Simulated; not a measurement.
# Timings for CH2BClNNa: RPBE, CCSD(T) and more

CH2BClNNa (SMILES BC#N.[Na][Cl]) has 7 atoms, and is taken here as neutral and with spin multiplicity 1. A run at the CCSD(T)/aug-cc-pVDZ level (141 basis functions) finished in 79 s, on 1 thread of an Intel Xeon at 2.5 GHz (Skylake/Cascade Lake).

Neighbour distances: Na–Cl 2.36 Å, C–N 1.15 Å, B–C 1.52 Å, B–H 1.19 Å. No bond of normal length joins CH2BN and NaCl, which come within 2.42 Å. Single points, run with an electronic-structure code. Settings: aug-cc-pVDZ (141 functions). Hardware for each run: 1 thread of an Intel Xeon at 2.5 GHz (Skylake/Cascade Lake).

| Method | Energy (hartree) | Correlation energy (hartree) | Wall time | Notes |
| --- | --- | --- | --- | --- |
| RPBE-D4 | −741.41435 | – | 7.2 s |  |
| revPBE-D3(BJ)-ATM | −741.30226 | – | 6.6 s |  |
| LC-ωPBE | −741.16045 | – | 8.7 s |  |
| PBE0-D3(BJ) | −741.05007 | – | 6.3 s |  |
| r²SCAN0-D4 | −741.29388 | – | 17 s |  |
| B2PLYP | −741.07989 | – | 19 s | 9 frozen orbitals |
| MP2 | −740.12542 | −0.53174 | 7.2 s | 9 frozen orbitals |
| CCSD(T) | −740.17846 | −0.58477 | 79 s | 9 frozen orbitals |

With matching settings and hardware, PBE0-D3(BJ) took about 0.87 times as long as RPBE-D4, and B2PLYP about 2.7 times. A ratio under one can come from fewer iterations or a quieter host. No ratio to RPBE-D4 is drawn for MP2 or CCSD(T), since the runs differ in settings. MP2 gives 91 % of the correlation energy of CCSD(T).

The CCSD(T) run was launched with `dft run in.yaml --threads 1 --pin off --max-ram 2610MiB --events-out events.jsonl --progress --plain --runs-dir runs`.

Times are wall-clock times, each measured once on a shared host, where other jobs can slow it. The program was a development build of December 2026, and later builds may differ in speed. Unless noted, its times include a search for a lower state from other starts. Results belong to these settings; their convergence is not shown here.
